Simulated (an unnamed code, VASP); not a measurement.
# The cost of calculations on PaLuO4

The system is a crystal of composition PaLuO4.

Cell: 6 atoms, space group P4/mmm, edges of 3.789, 3.789 and 5.332 Å, angles of 90°, 12.76 Å³ per atom. Single points with forces, stress and populations, run with the unnamed code. Settings: plane waves to 420 eV with PAW; a 4×4×4 k mesh; no spin polarisation. Each one ran with 8 threads of an Arm Neoverse V1.

| Method | Gap (eV) | Pressure (GPa) | Largest force (eV/Å) | Wall time | Notes |
| --- | --- | --- | --- | --- | --- |
| PBE | 2.22 | 0.0 | 0.001 | 1.4 s | also fields on a grid |
| HSE06-D3(BJ) | 3.89 | −9.7 | 0.239 | 18 s | also DOS |
| dielectric-dependent PBE hybrid | 3.96 | −3.9 | 0.175 | 28 s | also DOS and fields on a grid |

No ratio to PBE is drawn for HSE06-D3(BJ) or dielectric-dependent PBE hybrid, since the runs differ in settings. The gap is 1.67 eV wider with HSE06-D3(BJ) than with PBE.

The cell is the same as above. Single point, computed with VASP 6.6.1. Settings: plane waves to 500 eV with PAW (Lu, O_GW, Pa); a 4×4×4 k mesh; no spin polarisation; G₀W₀@LDA (318 bands; screening to 140 eV; PRECFOCK = Fast). Result: gap 4.93 eV.

The 4.93 eV of G₀W₀@LDA is a quasiparticle gap; its starting point has 2.22 eV.

The starting cell is the same as above. Relaxation at fixed volume, computed with the unnamed code. Settings: plane waves to 500 eV with PAW; a 6×6×4 k mesh; no spin polarisation. r²SCAN-D3(BJ)-ATM took 15 s on 8 threads of an Arm Neoverse V1. Result: gap 2.51 eV.

Each step of the G₀W₀@LDA run was launched with `mpirun -np 1 vasp_std > vasp.out`.

Times are wall-clock times, each measured once on a host shared with other jobs, which makes it rough. The times of the unnamed code are those of a development build of December 2026. Gaps are read on the k mesh, which can miss the band edges. The results hold for the settings shown, and need not be converged.
